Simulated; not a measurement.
Timings for C19H33ClOSi: PBE, RPA@PBE and more

C19H33ClOSi (SMILES C[Si](C)(Cl)CCCCCCCCCCCOc1ccccc1) has 55 atoms, and is taken here as neutral and with spin multiplicity 1. A run at the RPA@PBE/def2-SVP level (481 basis functions) needed 12 s, on one NVIDIA H100 GPU and 2 threads of an AMD EPYC 7R13 (Zen 3), building on an earlier run.

Neighbour distances include: Si–Cl 2.11 Å, Si–C 1.88 to 1.89 Å, C–O 1.36 to 1.43 Å, C–C 1.40 to 1.54 Å. Single points, run with an electronic-structure code. Settings: no search from other starts. Hardware for each run: one NVIDIA H100 GPU and 2 threads of an AMD EPYC 7R13 (Zen 3).

Method        Basis                      Energy (hartree)  Correlation energy (hartree)  HOMO–LUMO gap (eV)  Dipole (D)  Wall time  Notes
PBE-D4        def2-TZVP (892 functions)  −1567.82712       –                             4.15                –           9.5 s      density fitting; started from an earlier run
B97M-V        def2-TZVP (892 functions)  −1569.03948       –                             4.57                –           16 s       density fitting; started from an earlier run
r²SCAN-D4     def2-TZVP (892 functions)  −1568.68947       –                             4.50                3.07        12 s       density fitting; started from an earlier run; also forces
HF            6-31G (272 functions)      −1561.65584       –                             12.11               –           7.5 s
B3LYP-D4      6-31G (272 functions)      −1568.73862       –                             5.90                –           6.5 s
CAM-B3LYP-D4  def2-TZVP (892 functions)  −1568.82351       –                             8.34                –           7.5 s      density fitting; started from an earlier run
ωB97M-V       def2-TZVP (892 functions)  −1568.77401       –                             10.12               –           11 s       density fitting; started from an earlier run
MP2           def2-SVP (481 functions)   −1564.32279       −3.05865                      –                   –           9.5 s      30 frozen orbitals; started from an earlier run
RPA@PBE       def2-SVP (481 functions)   −1566.09399       −4.99089                      –                   –           12 s       30 frozen orbitals; started from an earlier run

No ratio to PBE-D4/def2-TZVP is drawn for the higher levels, because of different settings or a start from an earlier run.

The RPA@PBE/def2-SVP run was launched with:
    dft run in.yaml --threads 2 --pin off --events-out ev --progress --plain --max-ram 32768MiB --backend cuda --devices 0, --max-vram 18GiB

Times are wall-clock times, each measured once on a shared host, where other jobs can slow it. Other jobs may have used the GPU too. The program was a development build of December 2026, and later builds may differ in speed. The results hold for the settings shown, and need not be converged.
